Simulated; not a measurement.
# The cost of calculations on C2H5AlCl

C2H5AlCl has 9 atoms, and is taken here as neutral and with spin multiplicity 2. A run at the r²SCAN-D4/def2-SVP level (89 basis functions) took 3.9 s, on 2 threads of an Arm Neoverse V1. Every run below took under ten seconds.

Neighbour distances include: Al–Cl 2.03 Å, Al–C 2.11 Å, C–C 1.31 Å, Al–H 1.55 to 1.59 Å. Single points, run with an electronic-structure code. Settings: unrestricted. Each one ran with 2 threads of an Arm Neoverse V1.
- r²SCAN-D4 (def2-SVP, 89 functions; no search from other starts): 3.9 s; energy −781.41488 hartree
- HF (STO-3G, 33 functions): 0.22 s; energy −771.25524 hartree

No cost ratio is given, since the runs differ in settings. ⟨S²⟩ of the unrestricted determinant reaches 1.08, against 0.75 for a pure spin state.

The r²SCAN-D4/def2-SVP run was launched with `dft run input.yaml --threads 2 --pin off --max-ram 4350MiB --events-out events.jsonl --progress --plain --runs-dir runs`.

Each time is the wall time of a single run on a shared host, where other jobs can slow it. The program was a development build of December 2026, and later builds may differ in speed. Unless noted, its times include a search for a lower state from other starts. The results hold for the settings shown, and need not be converged.
